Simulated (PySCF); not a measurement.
# How long does BHandHLYP take for C7H13FO?

C7H13FO (SMILES FCC1CCCCCO1) has 22 atoms, and is taken here as neutral and with spin multiplicity 1. An NMR calculation at the BHandHLYP/cc-pVDZ level (191 basis functions) finished in 50 s in PySCF, on 1 thread of an Arm Neoverse N1. Every run below took under a minute.

Neighbour distances: C–F 1.37 Å, C–O 1.41 Å, C–C 1.53 to 1.54 Å, C–H 1.09 to 1.10 Å. NMR calculation, run with PySCF 2.14.0 (with in-house routines). Settings: 6-31G* (152 functions); density fitting. CAM-B3LYP took 47 s on 1 thread of an Arm Neoverse N1. Result: mean C shielding 145.4 ppm, mean H shielding 29.74 ppm, HOMO–LUMO gap 11.85 eV.

Another geometry was used too. Neighbour distances: C–F 1.37 Å, C–O 1.41 to 1.42 Å, C–C 1.53 to 1.54 Å, C–H 1.09 to 1.10 Å. NMR calculation, run with PySCF 2.14.0 (with in-house routines). Settings: cc-pVDZ (191 functions); density fitting. BHandHLYP took 50 s on 1 thread of an Arm Neoverse N1. Result: mean C shielding 148.2 ppm, mean H shielding 29.35 ppm, HOMO–LUMO gap 11.28 eV.

Each time is the wall time of a single run on a host shared with other jobs, which makes it rough. The results hold for the settings shown, and need not be converged.
